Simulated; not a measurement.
Al4 at 10 levels of theory: results, times and hardware

Al4 has 4 atoms, and is taken here with a charge of −1 and with spin multiplicity 2. A run at the RPA@PBE/def2-TZVPD level (172 basis functions) took 7.0 s, on 4 threads of an Arm Neoverse N1, building on an earlier run. Every run below took under a minute.

Neighbour distances: Al–Al 2.57 Å. Single points, computed with an electronic-structure code. Settings: def2-TZVPD (172 functions); unrestricted; no search from other starts; started from an earlier run. Each run used 4 threads of an Arm Neoverse N1.

Method        Energy (hartree)  Correlation energy (hartree)  Wall time  Notes
PBE-D4        −969.23094        –                             6.5 s      also forces
B97M-V        −969.50750        –                             53 s
r²SCAN-D4     −969.63992        –                             30 s
HF            −967.64274        –                             14 s
CAM-B3LYP-D4  −969.72210        –                             24 s
HSE06-D4      −969.27839        –                             8.5 s
PBE0-D4       −969.29981        –                             13 s
PBE-QIDH      −968.91539        –                             22 s       20 frozen orbitals
MP2           −967.90258        −0.25983                      9.5 s      20 frozen orbitals
RPA@PBE       −968.13935        −0.55662                      7.0 s      20 frozen orbitals

No ratio to PBE-D4 is drawn for the higher levels, since the runs differ in settings. ⟨S²⟩ of the unrestricted determinant reaches 2.13, against 0.75 for a pure spin state.

The RPA@PBE run was launched with:
    dft run in.yaml --threads 4 --pin off --events-out ev --progress --plain --max-ram 3916MiB

Each time is the wall time of a single run on a host shared with other jobs, which makes it rough. The times of the program are those of a development build of December 2026. Results belong to these settings; their convergence is not shown here.
